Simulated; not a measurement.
AlBSiH4O at 2 levels of theory: results, times and hardware

AlBSiH4O has 8 atoms, and is taken here as neutral and with spin multiplicity 1. A run at the r²SCAN-D4/def2-SVP level (84 basis functions) needed 1.4 s, on 2 threads of an Arm Neoverse V1. Every run below took under ten seconds.

Neighbour distances include: Si–O 1.66 Å, Al–O 1.67 Å, Al–B 2.03 Å, Si–H 1.50 Å. Single points, run with an electronic-structure code. Each run used 2 threads of an Arm Neoverse V1.

Method     Basis                    Energy (hartree)  Wall time  Notes
r²SCAN-D4  def2-SVP (84 functions)  −634.03526        1.4 s      no search from other starts
HF         STO-3G (32 functions)    −625.14939        0.12 s

No ratio is drawn from the two times, since the runs differ in settings.

The r²SCAN-D4/def2-SVP run was launched with:
    dft run input.yaml --threads 2 --pin off --max-ram 4350MiB --events-out events.jsonl --progress --plain --runs-dir runs

Each time is the wall time of a single run on a shared host, where other jobs can slow it. The times of the program are those of a development build of December 2026. Unless noted, its times include a search for a lower state from other starts. Results belong to these settings; their convergence is not shown here.
